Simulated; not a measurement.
Timings for SrEuTl2: PBE and r²SCAN

The system is a crystal of composition SrEuTl2. A relaxation of cell and atoms at the r²SCAN level (4 atoms, 10×10×10 k mesh) took 4.1 min, on 1 thread of an Arm Neoverse V1. Every run below took under five minutes.

Starting cell: 4 atoms, space group Fm-3m, edges of 5.686 Å, angles of 60°, 32.49 Å³ per atom. Relaxations of cell and atoms, run with an electronic-structure code. Further output: populations. Settings: a 10×10×10 k mesh; spin-polarised. Hardware for each run: 1 thread of an Arm Neoverse V1.

Method  Basis        Relaxed volume (Å³/atom)  Gap (eV)  Net moment (μB)  Wall time
PBE     PAW, 420 eV  33.24                     none      7.01             2.2 min
r²SCAN  PAW, 500 eV  32.34                     none      7.05             4.1 min

No cost ratio is given, since the runs differ in settings.

The r²SCAN run was launched with:
    dft run input.yaml --threads 1 --pin off --max-ram 2560MiB --backend cpu --events-out ev --progress --plain --runs-dir out

Each time is the wall time of a single run on a host shared with other jobs, which makes it rough. The program was a development build of December 2026, and later builds may differ in speed. With spin, its times can include a search for a lower state. Some runs may not have reached the lowest state. The results hold for the settings shown, and need not be converged.
